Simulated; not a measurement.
# What PBE and HSE06 cost for MgLa2TiO6

The system is a crystal of composition MgLa2TiO6. A run at the HSE06 level (20 atoms, 4×4×2 k mesh) took 3.0 min, on one NVIDIA H100 GPU and 2 threads of an AMD EPYC 7R13 (Zen 3). Every run below took under five minutes.

Cell: 20 atoms, space group P2_1/c, edges of 5.558, 5.587 and 9.624 Å, angles of 90°, 125.2° and 90°, 12.21 Å³ per atom. Single points with forces, stress and bands on a path, computed with an electronic-structure code. Settings: no spin polarisation. Hardware for each run: one NVIDIA H100 GPU and 2 threads of an AMD EPYC 7R13 (Zen 3).
- PBE (plane waves to 420 eV with PAW; 6×6×4 mesh; also fields on a grid): 54 s; gap 3.26 eV, pressure 3.1 GPa, largest force 0.127 eV/Å
- r²SCAN (plane waves to 500 eV with PAW; 6×6×4 mesh; also fields on a grid): 48 s; gap 3.68 eV, pressure 0.0 GPa, largest force 0.005 eV/Å
- HSE06 (plane waves to 420 eV with PAW; 4×4×2 mesh): 3.0 min; gap 4.94 eV, pressure −1.7 GPa, largest force 0.212 eV/Å
- PBE0 (plane waves to 420 eV with PAW; 4×4×2 mesh): 2.6 min; gap 5.70 eV, pressure −1.6 GPa, largest force 0.214 eV/Å

No ratio to PBE is drawn for r²SCAN, HSE06 or PBE0, since the runs differ in settings.

Starting cell: 20 atoms, space group P2_1/c, edges of 5.582, 5.655 and 9.683 Å, angles of 90°, 125.1° and 90°, 12.50 Å³ per atom. Relaxation of cell and atoms, run with an electronic-structure code. Settings: plane waves to 500 eV with PAW; a 6×4×4 k mesh; no spin polarisation. r²SCAN took 68 s on one NVIDIA H100 GPU and 2 threads of an AMD EPYC 7R13 (Zen 3). Result: relaxed volume 12.21 Å³/atom, gap 3.68 eV.

Each time is the wall time of a single run on a host shared with other jobs, which makes it rough. Other jobs may have used the GPU too. The times of the program are those of a development build of December 2026. Gaps are read on the k mesh, which can miss the band edges. Results belong to these settings; their convergence is not shown here.
